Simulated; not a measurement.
# The cost of calculations on CsRb2SiF7

The system is a periodic cell of composition CsRb2SiF7. A run at the r²SCAN level (22 atoms, 3×3×4 k mesh) took 68 s, on 1 thread of an Arm Neoverse V2. Every run below took under five minutes.

Cell: 22 atoms, space group P4/mbm, edges of 8.099, 8.099 and 5.899 Å, angles of 90°, 17.59 Å³ per atom. Single points with forces, stress, populations, fields on a grid and field gradients, run with an electronic-structure code. Settings: a 3×3×4 k mesh; no spin polarisation. Each run used 1 thread of an Arm Neoverse V2.

| Method | Basis | Gap (eV) | Pressure (GPa) | Largest force (eV/Å) | Wall time |
| --- | --- | --- | --- | --- | --- |
| PBE | PAW, 550 eV | 5.71 | 1.4 | 0.019 | 50 s |
| r²SCAN | PAW, 500 eV | 6.47 | −1.8 | 0.486 | 68 s |

No cost ratio is given, since the runs differ in settings.

The r²SCAN run was launched with `dft run input.yaml --threads 1 --pin off --max-ram 3072MiB --backend cpu --events-out ev --progress --plain --runs-dir out`.

Times are wall-clock times, each measured once on a host shared with other jobs, which makes it rough. The times of the program are those of a development build of December 2026. Gaps are read on the k mesh, which can miss the band edges. The results hold for the settings shown, and need not be converged.
